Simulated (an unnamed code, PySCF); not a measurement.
Timings for C2HCl2F3: CCSD(T) and more

C2HCl2F3 has 8 atoms, and is taken here with a charge of +1 and with spin multiplicity 2. A run at the CCSD(T)/def2-SVP level (111 basis functions) took 14 min in the unnamed code, on 1 thread of an Arm Neoverse V2.

Neighbour distances: C–Cl 1.76 Å, C–F 1.32 to 1.33 Å, C–C 1.53 Å, C–H 1.09 Å. Single points, run with the unnamed code. Settings: unrestricted. Hardware for each run: 1 thread of an Arm Neoverse V2.

Method   Basis                     Energy (hartree)  Correlation energy (hartree)  Wall time  Notes
HF       def2-SVP (111 functions)  −1292.61846       –                             55 s
B3LYP    6-31G* (115 functions)    −1296.30223       –                             91 s
MP2      def2-SVP (111 functions)  −1293.68111       −1.06264                      60 s       15 frozen orbitals
CCSD(T)  def2-SVP (111 functions)  −1293.75809       −1.13962                      14 min     15 frozen orbitals

No ratio to HF/def2-SVP is drawn for B3LYP/6-31G*, MP2/def2-SVP or CCSD(T)/def2-SVP, because of different settings or searches for a lower state. MP2/def2-SVP gives 93 % of the correlation energy of CCSD(T)/def2-SVP. The T1 diagnostic reaches 0.061, so coupled cluster is less dependable here than usual.

Another geometry was used too. Neighbour distances: C–Cl 1.77 Å, C–F 1.33 to 1.34 Å, C–C 1.53 Å, C–H 1.09 Å. Single points, computed with PySCF 2.14.0. Settings: def2-SVP (111 functions); unrestricted. Each one ran with 1 thread of an Arm Neoverse V2.

Method  Energy (hartree)  Notes
r²SCAN  −1295.52451
B3LYP   −1295.76279
B2PLYP  −1295.14078       15 frozen orbitals

Neighbour distances: C–Cl 1.76 Å, C–F 1.32 to 1.33 Å, C–C 1.53 Å, C–H 1.09 Å. Single point, run with PySCF 2.14.0. Settings: def2-SVP (111 functions); unrestricted. PBE result: energy −1295.01918 hartree.

The CCSD(T)/def2-SVP run was launched with:
    dft run in.yaml --threads 1 --pin off --max-ram 3480MiB --events-out events.jsonl --progress --plain --runs-dir runs

Each time is the wall time of a single run on a host shared with other jobs, which makes it rough. The times of the unnamed code are those of a development build of December 2026. Unless noted, its times include a search for a lower state from other starts. Results belong to these settings; their convergence is not shown here.
